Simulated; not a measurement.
TiHSeF3: results and run times by method

TiHSeF3 has 6 atoms, and is taken here as neutral and with spin multiplicity 1. A run at the r²SCAN-D4/def2-SVP level (110 basis functions) finished in 2.5 s, on 2 threads of an Arm Neoverse V1. Every run below took under ten seconds.

Neighbour distances: Ti–Se 2.50 Å, Se–F 2.09 Å, Ti–F 1.71 to 1.93 Å, Ti–H 1.60 Å. Single points, run with an electronic-structure code. Each run used 2 threads of an Arm Neoverse V1.

Method     Basis                     Energy (hartree)  HOMO–LUMO gap (eV)  Wall time  Notes
r²SCAN-D4  def2-SVP (110 functions)  −3550.49092       1.25                2.5 s      no search from other starts
HF         STO-3G (52 functions)     −3508.31563       –                   0.40 s

No cost ratio is given, since the runs differ in settings.

The r²SCAN-D4/def2-SVP run was launched with:
    dft run input.yaml --threads 2 --pin off --max-ram 5220MiB --events-out events.jsonl --progress --plain --runs-dir runs

Each time is the wall time of a single run on a shared host, where other jobs can slow it. The times of the program are those of a development build of December 2026. Unless noted, its times include a search for a lower state from other starts. The results hold for the settings shown, and need not be converged.
